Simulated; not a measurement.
# Timings for GeF: PBE, CCSDT(Q) and more

GeF has 2 atoms, and is taken here with a charge of +1 and with spin multiplicity 5, which need not be its ground state. A run at the CCSDT(Q)/cc-pVDZ level (41 basis functions) finished in 6.5 s, on 1 thread of an Arm Neoverse V2. Every run below took under ten seconds.

Neighbour distances: Ge–F 1.76 Å. Single points, computed with an electronic-structure code. Settings: cc-pVDZ (41 functions); unrestricted. Hardware for each run: 1 thread of an Arm Neoverse V2.

| Method | Energy (hartree) | Correlation energy (hartree) | Wall time | Notes |
| --- | --- | --- | --- | --- |
| PBE | −2175.68628 | – | 1.4 s |  |
| revPBE | −2175.91117 | – | 1.0 s |  |
| r²SCAN | −2176.05964 | – | 1.8 s |  |
| HF | −2174.20502 | – | 0.87 s |  |
| HSE06 | −2175.75221 | – | 1.9 s |  |
| PBE0 | −2175.75476 | – | 1.3 s |  |
| ωB97M-V | −2175.97089 | – | 4.3 s |  |
| B2PLYP | −2175.62722 | – | 1.1 s | 15 frozen orbitals |
| RPA@PBE | −2174.47202 | −0.29251 | 1.4 s | 15 frozen orbitals |
| CCSD(T) | −2174.37916 | −0.17413 | 1.8 s | 15 frozen orbitals |
| CCSDT(Q) | −2174.37956 | −0.17453 | 6.5 s | 15 frozen orbitals |

No ratio to PBE is drawn for the higher levels, because of searches for a lower state. CCSDT(Q) lies 0.40 millihartree below CCSD(T).

The CCSDT(Q) run was launched with `dft run in.yaml --threads 1 --pin off --events-out ev --progress --plain --max-ram 2393MiB`.

Each time is the wall time of a single run on a host shared with other jobs, which makes it rough. The program was a development build of December 2026, and later builds may differ in speed. Unless noted, its times include a search for a lower state from other starts. The results hold for the settings shown, and need not be converged.
